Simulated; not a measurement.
# Timings for C7H5Cl: r²SCAN, CCSD(T) and more

C7H5Cl (SMILES C#CC1=CC=C(Cl)C1) has 13 atoms, and is taken here as neutral and with spin multiplicity 1. A run at the CCSD(T)/def2-SVP level (141 basis functions) took 53 s, on 2 threads of an Arm Neoverse V2. Every run below took under a minute.

Neighbour distances: C–Cl 1.72 Å, C–C 1.23 to 1.52 Å, C–H 1.08 to 1.11 Å. Single points, run with an electronic-structure code. Hardware for each run: 2 threads of an Arm Neoverse V2.

| Method | Basis | Energy (hartree) | Correlation energy (hartree) | Wall time | Notes |
| --- | --- | --- | --- | --- | --- |
| MP2 | def2-TZVPP (329 functions) | −728.77134 | −1.28354 | 19 s | 12 frozen orbitals |
| CCSD(T) | def2-SVP (141 functions) | −728.17423 | −1.13866 | 53 s | 12 frozen orbitals |

No cost ratio is given, since the runs differ in settings.

Another geometry was used too. Neighbour distances: C–Cl 1.71 Å, C–C 1.20 to 1.50 Å, C–H 1.05 to 1.09 Å. Single point, computed with an electronic-structure code. Settings: def2-SVP (141 functions); no search from other starts. r²SCAN-D4 took 3.6 s on 2 threads of an Arm Neoverse V2. Result: energy −729.32176 hartree, HOMO–LUMO gap 3.16 eV.

The CCSD(T)/def2-SVP run was launched with `dft run input.yaml --threads 2 --pin off --max-ram 5220MiB --events-out events.jsonl --progress --plain --runs-dir runs`.

Times are wall-clock times, each measured once on a host shared with other jobs, which makes it rough. The times of the program are those of a development build of December 2026. Unless noted, its times include a search for a lower state from other starts. The results hold for the settings shown, and need not be converged.
